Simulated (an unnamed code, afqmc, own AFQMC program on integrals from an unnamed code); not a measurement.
# Mg2: results and run times by method

Mg2 has 2 atoms, and is taken here with a charge of +1 and with spin multiplicity 2. A run at the CCSDT/cc-pVQZ level (118 basis functions) finished in 2.6 min in the unnamed code, on 1 thread of an Arm Neoverse V2.

Neighbour distances: Mg–Mg 3.04 Å. The geometry need not be a minimum. Single points, run with the unnamed code. Settings: unrestricted.

| Method | Basis | Energy (hartree) | Correlation energy (hartree) | Wall time | Hardware | Notes |
| --- | --- | --- | --- | --- | --- | --- |
| PBE | cc-pVQZ (118 functions) | −399.67695 | – | 3.1 s | 1 thread, Arm Neoverse V2 |  |
| revPBE | cc-pVQZ (118 functions) | −399.83924 | – | 3.0 s | 1 thread, Arm Neoverse V2 |  |
| r²SCAN | cc-pVQZ (118 functions) | −399.86502 | – | 6.0 s | 1 thread, Arm Neoverse V2 |  |
| HF | cc-pVQZ (118 functions) | −399.02875 | – | 1.6 s | 1 thread, Arm Neoverse V2 |  |
| B3LYP | cc-pVQZ (118 functions) | −399.96541 | – | 3.6 s | 1 thread, Arm Neoverse V2 |  |
| PBE0 | cc-pVQZ (118 functions) | −399.71301 | – | 3.1 s | 1 thread, Arm Neoverse V2 |  |
| ωB97M-V | cc-pVQZ (118 functions) | −399.89824 | – | 12 s | 1 thread, Arm Neoverse V2 |  |
| B2PLYP | cc-pVQZ (118 functions) | −399.69705 | – | 4.7 s | 1 thread, Arm Neoverse V2 | 10 frozen orbitals |
| MP2 | STO-3G (18 functions) | −394.09824 | −0.05334 | 0.09 s | 1 thread, Arm Neoverse V2 | no frozen orbitals |
| RPA@PBE | cc-pVQZ (118 functions) | −399.11318 | −0.09996 | 3.9 s | 1 thread, Arm Neoverse V2 | 10 frozen orbitals |
| CCSD(T) | cc-pVQZ (118 functions) | −399.06742 | −0.03864 | 6.0 s | 1 thread, Arm Neoverse V2 | 10 frozen orbitals |
| CCSDT | cc-pVQZ (118 functions) | −399.06776 | −0.03899 | 2.6 min | 1 thread, Arm Neoverse V2 | 10 frozen orbitals |
| CCSDTQ | 6-31G (26 functions) | −399.01697 | −0.02994 | 3.1 s | 1 thread, Intel Xeon at 2.6 GHz | 10 frozen orbitals |

No ratio to PBE/cc-pVQZ is drawn for the higher levels, because of different hardware or settings or searches for a lower state. ⟨S²⟩ of the unrestricted determinant reaches 0.93, against 0.75 for a pure spin state. CCSDT/cc-pVQZ lies 0.34 millihartree below CCSD(T)/cc-pVQZ. The T1 diagnostic reaches 0.068, so coupled cluster is less dependable here than usual.

The geometry is the same as above. Single point, run with afqmc (an in-house AFQMC program). Settings: cc-pVDZ (36 functions); restricted open-shell; 3 correlated electrons; integrals made beforehand. AFQMC/CISD (phaseless, with the CISD trial state; statistical error 0.08 millihartree) result: energy −399.05167 hartree.

The CCSDT/cc-pVQZ run was launched with `dft run in.yaml --threads 1 --pin off --events-out ev --progress --plain --max-ram 2393MiB`.

Times are wall-clock times, each measured once on a host shared with other jobs, which makes it rough. The times of the unnamed code are those of a development build of December 2026. Unless noted, its times include a search for a lower state from other starts. Results belong to these settings; their convergence is not shown here.
